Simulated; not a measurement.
In2Ga3 at 7 levels of theory: results, times and hardware

In2Ga3 has 5 atoms, and is taken here as neutral and with spin multiplicity 4, which need not be its ground state. A run at the MP2/def2-TZVP level (244 basis functions) needed 38 s, on 4 threads of an Arm Neoverse V1, building on an earlier run. Every run below took under a minute.

Neighbour distances: In–Ga 2.81 to 2.94 Å, Ga–Ga 2.61 to 2.63 Å. Single points, computed with an electronic-structure code. Settings: unrestricted; no search from other starts. Each one ran with 4 threads of an Arm Neoverse V1.

Method     Basis                      Energy (hartree)  Correlation energy (hartree)  Wall time  Notes
PBE-D4     def2-TZVP (244 functions)  −6154.06830       –                             11 s       core potential; started from an earlier run
r²SCAN-D4  def2-TZVP (244 functions)  −6155.01784       –                             26 s       core potential; started from an earlier run
HF         STO-3G (108 functions)     −17068.85061      –                             58 s
HSE06-D4   def2-TZVP (244 functions)  −6154.15549       –                             23 s       core potential; started from an earlier run
PBE0-D4    def2-TZVP (244 functions)  −6154.15660       –                             24 s       core potential; started from an earlier run
PBE-QIDH   def2-TZVP (244 functions)  −6152.70299       –                             46 s       35 frozen orbitals; core potential; started from an earlier run
MP2        def2-TZVP (244 functions)  −6149.40918       −1.20795                      38 s       35 frozen orbitals; core potential; started from an earlier run

No ratio to PBE-D4/def2-TZVP is drawn for the higher levels, because of a start from an earlier run. ⟨S²⟩ of the unrestricted determinant reaches 5.82, against 3.75 for a pure spin state.

The MP2/def2-TZVP run was launched with:
    dft run in.yaml --threads 4 --pin off --events-out ev --progress --plain --max-ram 4787MiB

Each time is the wall time of a single run on a host shared with other jobs, which makes it rough. The program was a development build of December 2026, and later builds may differ in speed. The results hold for the settings shown, and need not be converged.
